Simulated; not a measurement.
# Li2Pt: results and run times by method

The system is a crystal of composition Li2Pt. A run at the r²SCAN level (3 atoms, 12×12×14 k mesh) finished in 14 s, on 1 thread of an Arm Neoverse V2. Every run below took under a minute.

Cell: 3 atoms, space group P-3m1, edges of 4.214, 4.214 and 2.681 Å, angles of 90°, 90° and 120°, 13.74 Å³ per atom. Single points with forces and stress, computed with an electronic-structure code. Settings: a 12×12×14 k mesh; no spin polarisation. Each one ran with 1 thread of an Arm Neoverse V2.

| Method | Basis | Gap (eV) | Pressure (GPa) | Largest force (eV/Å) | Wall time | Notes |
| --- | --- | --- | --- | --- | --- | --- |
| PBE | PAW, 420 eV | none | 0.0 | 0.001 | 34 s | also bands on a path, DOS, Bader charges, populations and fields on a grid |
| r²SCAN | PAW, 500 eV | none | −1.7 | 0.010 | 14 s |  |

No cost ratio is given, since the runs differ in settings.

The r²SCAN run was launched with `dft run input.yaml --threads 1 --pin off --max-ram 2560MiB --backend cpu --events-out ev --progress --plain --runs-dir out`.

Times are wall-clock times, each measured once on a host shared with other jobs, which makes it rough. The program was a development build of December 2026, and later builds may differ in speed. Results belong to these settings; their convergence is not shown here.
